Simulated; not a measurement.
# How long does CCSD(T) take for CH3ClNa?

CH3ClNa (SMILES CCl.[Na+]) has 6 atoms, and is taken here with a charge of +1 and with spin multiplicity 1. A run at the CCSD(T)/def2-TZVPPD level (174 basis functions) took 37 s, on 2 threads of an Arm Neoverse V2. Every run below took under a minute.

Neighbour distances: C–Cl 1.80 Å, C–H 1.09 Å. No bond of normal length joins Na and CH3Cl, which come within 5.21 Å. Single points, run with an electronic-structure code. Settings: def2-TZVPPD (174 functions). Hardware for each run: 2 threads of an Arm Neoverse V2.
- PBE-D4: 1.8 s; energy −661.86458 hartree
- r²SCAN-D4: 3.8 s; energy −662.14316 hartree
- B3LYP-D4: 3.1 s; energy −662.26216 hartree
- PBE0-D4: 2.6 s; energy −661.92620 hartree, HOMO–LUMO gap 4.81 eV
- ωB97M-V: 8.5 s; energy −662.16184 hartree
- CCSD(T) (7 frozen orbitals): 37 s; energy −661.40600 hartree, correlation energy −0.58764 hartree

With matching settings and hardware, r²SCAN-D4 took about 2.2 times as long as PBE-D4, ωB97M-V about 4.8 times and CCSD(T) about 21 times.

The CCSD(T) run was launched with `dft run in.yaml --threads 2 --pin off --events-out ev --progress --plain --max-ram 5222MiB`.

Times are wall-clock times, each measured once on a host shared with other jobs, which makes it rough. The times of the program are those of a development build of December 2026. Unless noted, its times include a search for a lower state from other starts. Results belong to these settings; their convergence is not shown here.
